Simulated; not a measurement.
# AlH2I at 8 levels of theory: results, times and hardware

AlH2I has 4 atoms, and is taken here with a charge of +1 and with spin multiplicity 2. A run at the CCSD(T)/def2-TZVPP level (120 basis functions) needed 7.0 s, on 4 threads of an Arm Neoverse V2. Every run below took under ten seconds.

Neighbour distances: Al–I 2.47 Å, Al–H 1.58 Å. Single points, computed with an electronic-structure code. Settings: unrestricted; core potential. Each run used 4 threads of an Arm Neoverse V2.

| Method | Basis | Energy (hartree) | Correlation energy (hartree) | Wall time | Notes |
| --- | --- | --- | --- | --- | --- |
| PBE-D4 | def2-TZVPP (120 functions) | −540.87904 | – | 2.5 s |  |
| r²SCAN-D4 | def2-TZVPP (120 functions) | −541.11591 | – | 9.0 s |  |
| B3LYP-D4 | def2-TZVPP (120 functions) | −541.15157 | – | 1.6 s |  |
| PBE0-D4 | def2-TZVPP (120 functions) | −540.92287 | – | 2.0 s |  |
| ωB97M-V | def2-TZVPP (120 functions) | −540.98171 | – | 9.5 s |  |
| B2PLYP | def2-TZVPP (120 functions) | −540.73700 | – | 2.9 s | 9 frozen orbitals |
| MP2 | def2-QZVPP (212 functions) | −540.18937 | −0.71323 | 9.0 s | 9 frozen orbitals |
| CCSD(T) | def2-TZVPP (120 functions) | −540.01312 | −0.54584 | 7.0 s | 9 frozen orbitals |

No ratio to PBE-D4/def2-TZVPP is drawn for the higher levels, because of different settings or searches for a lower state.

The CCSD(T)/def2-TZVPP run was launched with `dft run in.yaml --threads 4 --pin off --events-out ev --progress --plain --max-ram 10444MiB`.

Times are wall-clock times, each measured once on a host shared with other jobs, which makes it rough. The program was a development build of December 2026, and later builds may differ in speed. Unless noted, its times include a search for a lower state from other starts. Results belong to these settings; their convergence is not shown here.
